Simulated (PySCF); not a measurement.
# What BP86 and ωB97X cost for PtNH7

PtNH7 has 9 atoms, and is taken here as neutral and with spin multiplicity 1. A run at the ωB97X level (81 basis functions) took 3.9 s in PySCF, on 2 threads of an Arm Neoverse V1, building on an earlier run. Every run below took under ten seconds.

Neighbour distances: Pt–N 2.22 Å, Pt–H 1.56 to 1.79 Å, N–H 1.02 Å. Single points with forces, computed with PySCF 2.14.0. Settings: Pt def2-SVP with ECP60, H def2-SVP, N def2-SVP (81 functions); density fitting; started from an earlier run. Hardware for each run: 2 threads of an Arm Neoverse V1.

| Method | Energy (hartree) | HOMO–LUMO gap (eV) | Dipole (D) | Wall time |
| --- | --- | --- | --- | --- |
| BP86 | −178.42097 | 4.08 | 5.54 | 3.8 s |
| M06-L | −178.31618 | 4.55 | 5.51 | 5.5 s |
| HF | −176.85597 | 11.69 | 6.17 | 1.0 s |
| ωB97X | −178.25716 | 10.38 | 5.82 | 3.9 s |

No ratio to BP86 is drawn for M06-L or ωB97X, because of a start from an earlier run.

The ωB97X run was launched with `OMP_NUM_THREADS=2 python run.py`.

Times are wall-clock times, each measured once on a shared host, where other jobs can slow it. Results belong to these settings; their convergence is not shown here.
